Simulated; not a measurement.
The cost of calculations on CH5NSZn

CH5NSZn has 9 atoms, and is taken here with a charge of +1 and with spin multiplicity 2. A run at the B3LYP/aug-pcseg-2 level (338 basis functions) finished in 84 s, on 4 threads of an Arm Neoverse V1. Every run below took under five minutes.

Neighbour distances include: Zn–S 2.15 Å, Zn–N 1.82 Å, C–S 1.82 Å, N–H 1.01 Å. Single points with forces, run with an electronic-structure code. Settings: unrestricted. Each run used 4 threads of an Arm Neoverse V1.

Method  Basis                        Energy (hartree)  Wall time
B3LYP   aug-pcseg-2 (338 functions)  −2273.35386       84 s
B97     cc-pVTZ (232 functions)      −2273.10224       30 s

No ratio is drawn from the two times, since the runs differ in settings.

The B3LYP/aug-pcseg-2 run was launched with:
    dft run in.yaml --threads 4 --pin off --events-out ev --progress --plain --max-ram 10444MiB

Each time is the wall time of a single run on a shared host, where other jobs can slow it. The program was a development build of December 2026, and later builds may differ in speed. Unless noted, its times include a search for a lower state from other starts. The results hold for the settings shown, and need not be converged.
